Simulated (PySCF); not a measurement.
# How long does PBE0 take for AsH4OF?

AsH4OF (SMILES F[AsH2].O) has 7 atoms, and is taken here as neutral and with spin multiplicity 1. An NMR calculation at the PBE0/pcSseg-2 level (191 basis functions) took 33 s in PySCF, on 1 thread of an Arm Neoverse N1.

Neighbour distances: As–F 1.77 Å, As–H 1.52 to 1.53 Å, O–H 0.96 Å. No bond of normal length joins AsH2F and H2O, which come within 2.72 Å. TDDFT calculation with polarisability, computed with PySCF 2.14.0 (with in-house routines). Settings: def2-TZVPD (170 functions); density fitting. CAM-B3LYP (6 singlets and 2 triplets) took 28 s on 1 thread of an Arm Neoverse N1. Result: lowest singlet excitation 5.80 eV, HOMO–LUMO gap 8.89 eV.

The geometry is the same as above. NMR calculation with field gradients, computed with PySCF 2.14.0 (with in-house routines). Settings: pcSseg-2 (191 functions); density fitting. PBE0 took 33 s on 1 thread of an Arm Neoverse N1. Result: mean H shielding 27.67 ppm, HOMO–LUMO gap 6.96 eV.

Each time is the wall time of a single run on a host shared with other jobs, which makes it rough. The results hold for the settings shown, and need not be converged.
